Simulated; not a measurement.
# How long does HSE06 take for SnSi5N8?

The system is a crystal of composition SnSi5N8. A run at the HSE06 level (14 atoms, 2×6×2 k mesh) needed 84 s, on one NVIDIA H100 GPU and 2 threads of an AMD EPYC 7R13 (Zen 3). Every run below took under five minutes.

Cell: 14 atoms, space group Pm, edges of 7.900, 2.985 and 7.718 Å, angles of 90°, 119.6° and 90°, 11.30 Å³ per atom. Single points with forces, stress and bands on a path, computed with an electronic-structure code. Settings: no spin polarisation. Each one ran with one NVIDIA H100 GPU and 2 threads of an AMD EPYC 7R13 (Zen 3).

| Method | Basis | k mesh | Gap (eV) | Pressure (GPa) | Largest force (eV/Å) | Wall time |
| --- | --- | --- | --- | --- | --- | --- |
| PBE | PAW, 420 eV | 4×8×4 | 3.08 | 5.3 | 0.143 | 17 s |
| r²SCAN | PAW, 500 eV | 4×8×4 | 3.56 | 0.0 | 0.004 | 15 s |
| HSE06 | PAW, 420 eV | 2×6×2 | 4.52 | −1.0 | 0.256 | 84 s |
| PBE0 | PAW, 420 eV | 2×6×2 | 5.27 | −1.1 | 0.256 | 54 s |

No ratio to PBE is drawn for r²SCAN, HSE06 or PBE0, since the runs differ in settings.

Starting cell: 14 atoms, space group Pm, edges of 7.774, 3.008 and 7.914 Å, angles of 90°, 119° and 90°, 11.56 Å³ per atom. Relaxation of cell and atoms, run with an electronic-structure code. Further output: fields on a grid. Settings: plane waves to 500 eV with PAW; a 4×8×4 k mesh; no spin polarisation. r²SCAN took 80 s on one NVIDIA H100 GPU and 2 threads of an AMD EPYC 7R13 (Zen 3). Result: relaxed volume 11.30 Å³/atom, gap 3.56 eV.

Each time is the wall time of a single run on a host shared with other jobs, which makes it rough. Other jobs may have used the GPU too. The times of the program are those of a development build of December 2026. Gaps are read on the k mesh, which can miss the band edges. Results belong to these settings; their convergence is not shown here.
